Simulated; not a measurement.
Timings for Sn4O6: PBE, PBE0 and more

Sn4O6 has 10 atoms, and is taken here as neutral and with spin multiplicity 1. A run at the PBE0-D4/def2-TZVP level (386 basis functions) needed 19 s, on 4 threads of an Intel Xeon at 2.6 GHz. Every run below took under a minute.

Neighbour distances: Sn–Sn 3.29 to 3.42 Å, Sn–O 2.13 to 2.35 Å, O–O 1.32 to 1.48 Å. Single points, computed with an electronic-structure code. Settings: def2-TZVP (386 functions); no search from other starts; core potential. Each run used 4 threads of an Intel Xeon at 2.6 GHz.

Method     Energy (hartree)  HOMO–LUMO gap (eV)  Wall time  Notes
PBE-D4     −1308.45203       1.27                7.5 s      started from an earlier run
r²SCAN-D4  −1308.97884       1.53                14 s       started from an earlier run
PBE0-D4    −1308.40060       2.99                19 s

No ratio to PBE-D4 is drawn for r²SCAN-D4 or PBE0-D4, because of different settings or a start from an earlier run.

The PBE0-D4 run was launched with:
    dft run in.yaml --threads 4 --pin off --events-out ev --progress --plain --max-ram 6963MiB

Each time is the wall time of a single run on a host shared with other jobs, which makes it rough. The program was a development build of December 2026, and later builds may differ in speed. Results belong to these settings; their convergence is not shown here.
